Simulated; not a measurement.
# How long does CCSD(T) take for C4H5BS2?

C4H5BS2 (SMILES Bc1csc(S)c1) has 12 atoms, and is taken here as neutral and with spin multiplicity 1. A run at the CCSD(T)/def2-SVP level (131 basis functions) finished in 23 s, on 2 threads of an Intel Xeon Platinum 8259CL (Cascade Lake).

Neighbour distances include: C–S 1.71 to 1.77 Å, C–C 1.37 to 1.44 Å, B–C 1.53 Å, S–H 1.36 Å. Single points, computed with an electronic-structure code. Hardware for each run: 2 threads of an Intel Xeon Platinum 8259CL (Cascade Lake).

| Method | Basis | Energy (hartree) | Correlation energy (hartree) | Wall time | Notes |
| --- | --- | --- | --- | --- | --- |
| MP2 | def2-TZVPP (309 functions) | −975.26396 | −1.07966 | 17 s | 15 frozen orbitals |
| CCSD(T) | def2-SVP (131 functions) | −974.66786 | −0.96001 | 23 s | 15 frozen orbitals |

No ratio is drawn from the two times, since the runs differ in settings.

Another geometry was used too. Neighbour distances include: C–S 1.71 to 1.76 Å, C–C 1.36 to 1.43 Å, B–C 1.53 Å, S–H 1.33 Å. Single point, computed with an electronic-structure code. Settings: def2-SVP (131 functions); no search from other starts. r²SCAN-D4 took 2.8 s on 2 threads of an Intel Xeon Platinum 8259CL (Cascade Lake). Result: energy −976.09283 hartree, HOMO–LUMO gap 3.00 eV.

The CCSD(T)/def2-SVP run was launched with `dft run input.yaml --threads 2 --pin off --max-ram 5220MiB --events-out events.jsonl --progress --plain --runs-dir runs`.

Times are wall-clock times, each measured once on a shared host, where other jobs can slow it. The times of the program are those of a development build of December 2026. Unless noted, its times include a search for a lower state from other starts. The results hold for the settings shown, and need not be converged.
